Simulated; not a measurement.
# CH5NSZn at 2 levels of theory: results, times and hardware

CH5NSZn (SMILES C[N]1[SH+][ZnH-]1) has 9 atoms, and is taken here as neutral and with spin multiplicity 1. A run at the r²SCAN-D4/def2-SVP level (102 basis functions) finished in 1.9 s, on 2 threads of an Arm Neoverse V2. Every run below took under ten seconds.

Neighbour distances include: Zn–S 2.72 Å, Zn–N 1.85 Å, N–S 1.71 Å, C–N 1.45 Å. Single points, run with an electronic-structure code. Each run used 2 threads of an Arm Neoverse V2.
- r²SCAN-D4 (def2-SVP, 102 functions; no search from other starts): 1.9 s; energy −2272.86134 hartree
- HF (STO-3G, 42 functions): 0.42 s; energy −2244.44435 hartree

No ratio is drawn from the two times, since the runs differ in settings.

The r²SCAN-D4/def2-SVP run was launched with `dft run input.yaml --threads 2 --pin off --max-ram 4350MiB --events-out events.jsonl --progress --plain --runs-dir runs`.

Each time is the wall time of a single run on a shared host, where other jobs can slow it. The program was a development build of December 2026, and later builds may differ in speed. Unless noted, its times include a search for a lower state from other starts. Results belong to these settings; their convergence is not shown here.
